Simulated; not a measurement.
# How long does r²SCAN take for CH6BSb?

CH6BSb (SMILES B[CH2][SbH2]) has 9 atoms, and is taken here as neutral and with spin multiplicity 1. A run at the r²SCAN-D4/def2-SVP level (84 basis functions) took 1.0 s, on 2 threads of an Arm Neoverse V2. Every run below took under ten seconds.

Neighbour distances include: C–Sb 2.20 Å, B–C 1.54 Å, Sb–H 1.70 Å, C–H 1.09 Å. Single points, computed with an electronic-structure code. Each run used 2 threads of an Arm Neoverse V2.
- r²SCAN-D4 (def2-SVP, 84 functions; no search from other starts; core potential): 1.0 s; energy −306.76852 hartree
- HF (STO-3G, 43 functions): 0.22 s; energy −6316.61699 hartree

No ratio is drawn from the two times, since the runs differ in settings.

The r²SCAN-D4/def2-SVP run was launched with `dft run input.yaml --threads 2 --pin off --max-ram 4350MiB --events-out events.jsonl --progress --plain --runs-dir runs`.

Each time is the wall time of a single run on a shared host, where other jobs can slow it. The times of the program are those of a development build of December 2026. Unless noted, its times include a search for a lower state from other starts. The results hold for the settings shown, and need not be converged.
